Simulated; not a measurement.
# What PBE and CCSD(T) cost for C2H6BrGa

C2H6BrGa has 10 atoms, and is taken here as neutral and with spin multiplicity 1. A run at the CCSD(T)/def2-TZVPP level (242 basis functions) needed 5.3 min, on 4 threads of an Arm Neoverse V1.

Neighbour distances include: Ga–Br 2.83 Å, C–Br 1.98 Å, Ga–C 1.96 to 1.98 Å, Ga–H 1.57 Å. Single points, run with an electronic-structure code. Each run used 4 threads of an Arm Neoverse V1.

| Method | Basis | Energy (hartree) | Correlation energy (hartree) | HOMO–LUMO gap (eV) | Dipole (D) | Wall time | Notes |
| --- | --- | --- | --- | --- | --- | --- | --- |
| PBE-D4 | def2-TZVPP (242 functions) | −4578.06974 | – | 4.49 | 1.53 | 3.3 s | also forces |
| r²SCAN-D4 | def2-TZVPP (242 functions) | −4578.78425 | – | 5.02 | 1.67 | 7.0 s | also forces |
| B3LYP-D4 | def2-TZVPP (242 functions) | −4578.95634 | – | 6.04 | 1.66 | 7.5 s | also forces |
| PBE0-D4 | def2-TZVPP (242 functions) | −4578.21347 | – | 6.53 | – | 4.7 s |  |
| ωB97X-V | def2-TZVPP (242 functions) | −4578.42361 | – | 10.77 | – | 12 s |  |
| B2PLYP | def2-TZVPP (242 functions) | −4578.03079 | – | – | – | 8.5 s | 20 frozen orbitals |
| MP2 | def2-QZVPP (472 functions) | −4576.46329 | −1.45423 | – | – | 45 s | 20 frozen orbitals |
| CCSD(T) | def2-TZVPP (242 functions) | −4575.84544 | −0.92968 | – | – | 5.3 min | 20 frozen orbitals |

On like hardware and at like settings, r²SCAN-D4/def2-TZVPP took about 2.1 times as long as PBE-D4/def2-TZVPP, and B3LYP-D4/def2-TZVPP about 2.3 times. No ratio to PBE-D4/def2-TZVPP is drawn for the other higher levels, since the runs differ in settings.

The CCSD(T)/def2-TZVPP run was launched with `dft run in.yaml --threads 4 --pin off --events-out ev --progress --plain --max-ram 10444MiB`.

Each time is the wall time of a single run on a shared host, where other jobs can slow it. The program was a development build of December 2026, and later builds may differ in speed. Unless noted, its times include a search for a lower state from other starts. The results hold for the settings shown, and need not be converged.
